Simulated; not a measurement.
GaSi2HF: results and run times by method

GaSi2HF has 5 atoms, and is taken here with a charge of +1 and with spin multiplicity 1. A run at the r²SCAN-D4/def2-SVP level (87 basis functions) took 1.6 s, on 2 threads of an Arm Neoverse V2. Every run below took under ten seconds.

Neighbour distances: Ga–F 1.96 Å, Si–Si 2.19 Å, Si–H 1.48 Å. No bond of normal length joins GaF and Si2H, which come within 2.35 Å. Single points, run with an electronic-structure code. Each run used 2 threads of an Arm Neoverse V2.

Method     Basis                    Energy (hartree)  HOMO–LUMO gap (eV)  Wall time  Notes
r²SCAN-D4  def2-SVP (87 functions)  −2603.33518       0.58                1.6 s      no search from other starts
HF         STO-3G (42 functions)    −2570.32528       –                   1.9 s

No ratio is drawn from the two times, since the runs differ in settings.

The r²SCAN-D4/def2-SVP run was launched with:
    dft run input.yaml --threads 2 --pin off --max-ram 4350MiB --events-out events.jsonl --progress --plain --runs-dir runs

Times are wall-clock times, each measured once on a host shared with other jobs, which makes it rough. The times of the program are those of a development build of December 2026. Unless noted, its times include a search for a lower state from other starts. Results belong to these settings; their convergence is not shown here.
